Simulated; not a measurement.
# Timings for TaO3: PBE and r²SCAN

The system is a crystal of composition TaO3. A relaxation of cell and atoms at the r²SCAN level (8 atoms, 6×6×6 k mesh) needed 2.4 min, on 2 threads of an Arm Neoverse V1. Every run below took under five minutes.

Starting cell: 8 atoms, space group R3c, edges of 5.473 Å, angles of 56°, 13.14 Å³ per atom. Relaxation of cell and atoms, computed with an electronic-structure code. Settings: plane waves to 500 eV with PAW; a 6×6×6 k mesh; no spin polarisation. r²SCAN took 2.4 min on 2 threads of an Arm Neoverse V1. Result: relaxed volume 15.08 Å³/atom, no gap.

Starting cell: 8 atoms, space group R-3c, edges of 5.745 Å, angles of 58.7°, 16.25 Å³ per atom. Relaxation of cell and atoms, run with an electronic-structure code. Settings: plane waves to 420 eV with PAW; a 6×6×6 k mesh; no spin polarisation. PBE took 76 s on 1 thread of an Arm Neoverse V2. Result: relaxed volume 15.43 Å³/atom, no gap.

The r²SCAN run was launched with `dft run input.yaml --threads 2 --pin off --max-ram 5120MiB --backend cpu --events-out ev --progress --plain --runs-dir out`.

Times are wall-clock times, each measured once on a host shared with other jobs, which makes it rough. The times of the program are those of a development build of December 2026. Results belong to these settings; their convergence is not shown here.
